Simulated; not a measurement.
# The cost of calculations on InSi2H6

InSi2H6 (SMILES [SiH2+][InH][SiH3]) has 9 atoms, and is taken here with a charge of +1 and with spin multiplicity 1. A run at the r²SCAN-D4/def2-SVP level (92 basis functions) finished in 0.86 s, on 2 threads of an Intel Xeon 6975P-C (Granite Rapids).

Neighbour distances: In–Si 2.70 to 2.81 Å, In–H 1.87 Å, Si–H 1.47 to 1.49 Å. Single points, computed with an electronic-structure code. Each one ran with 2 threads of an Intel Xeon 6975P-C (Granite Rapids).
- r²SCAN-D4 (def2-SVP, 92 functions; no search from other starts; core potential): 0.86 s; energy −772.20953 hartree, HOMO–LUMO gap 2.75 eV
- HF (STO-3G, 51 functions): 0.28 s; energy −6257.36426 hartree

No cost ratio is given, since the runs differ in settings.

The r²SCAN-D4/def2-SVP run was launched with `dft run input.yaml --threads 2 --pin off --max-ram 4350MiB --events-out events.jsonl --progress --plain --runs-dir runs`.

Each time is the wall time of a single run on a host shared with other jobs, which makes it rough. The program was a development build of December 2026, and later builds may differ in speed. Unless noted, its times include a search for a lower state from other starts. Results belong to these settings; their convergence is not shown here.
